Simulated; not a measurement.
# How long does HSE06 take for CaSiAs2?

The system is a crystal of composition CaSiAs2. A run at the HSE06 level (4 atoms, 4×4×4 k mesh) took 2.1 min, on 2 threads of an Intel Xeon Platinum 8259CL (Cascade Lake). Every run below took under five minutes.

Cell: 4 atoms, space group P-4m2, edges of 3.938, 3.938 and 6.839 Å, angles of 90°, 26.52 Å³ per atom. Single points with forces and stress, computed with an electronic-structure code. Settings: no spin polarisation. Hardware for each run: 2 threads of an Intel Xeon Platinum 8259CL (Cascade Lake).

| Method | Basis | k mesh | Gap (eV) | Pressure (GPa) | Largest force (eV/Å) | Wall time | Notes |
| --- | --- | --- | --- | --- | --- | --- | --- |
| PBE | PAW, 420 eV | 6×6×4 | none | 1.2 | 0.148 | 9.5 s | also bands on a path |
| r²SCAN | PAW, 500 eV | 6×6×4 | none | 0.0 | 0.000 | 13 s | also bands on a path and fields on a grid |
| HSE06 | PAW, 420 eV | 4×4×4 | 0.15 | 0.1 | 0.092 | 2.1 min | also bands on a path |
| PBE0 | PAW, 420 eV | 4×4×4 | 0.80 | 0.0 | 0.097 | 79 s |  |

No ratio to PBE is drawn for r²SCAN, HSE06 or PBE0, since the runs differ in settings.

The starting cell is the same as above. Relaxation of cell and atoms, run with an electronic-structure code. Settings: plane waves to 420 eV with PAW; a 4×4×2 k mesh; no spin polarisation. HSE06 took 2.7 min on 2 threads of an Intel Xeon Platinum 8259CL (Cascade Lake). Result: relaxed volume 26.66 Å³/atom, gap 0.16 eV.

Starting cell: 4 atoms, space group P-4m2, edges of 3.968, 3.968 and 6.885 Å, angles of 90°, 27.09 Å³ per atom. Relaxations of cell and atoms, computed with an electronic-structure code. Settings: a 6×6×4 k mesh; no spin polarisation. Each run used 2 threads of an Intel Xeon Platinum 8259CL (Cascade Lake).

| Method | Basis | Relaxed volume (Å³/atom) | Gap (eV) | Wall time |
| --- | --- | --- | --- | --- |
| PBEsol | PAW, 420 eV | 26.03 | none | 23 s |
| r²SCAN | PAW, 500 eV | 26.52 | none | 28 s |

No ratio is drawn from the two times, since the runs differ in settings.

The HSE06 (single point) run was launched with `dft run input.yaml --threads 2 --pin off --max-ram 2211MiB --backend cpu --events-out ev --progress --plain --runs-dir out`.

Each time is the wall time of a single run on a shared host, where other jobs can slow it. The program was a development build of December 2026, and later builds may differ in speed. Gaps are read on the k mesh, which can miss the band edges. Results belong to these settings; their convergence is not shown here.
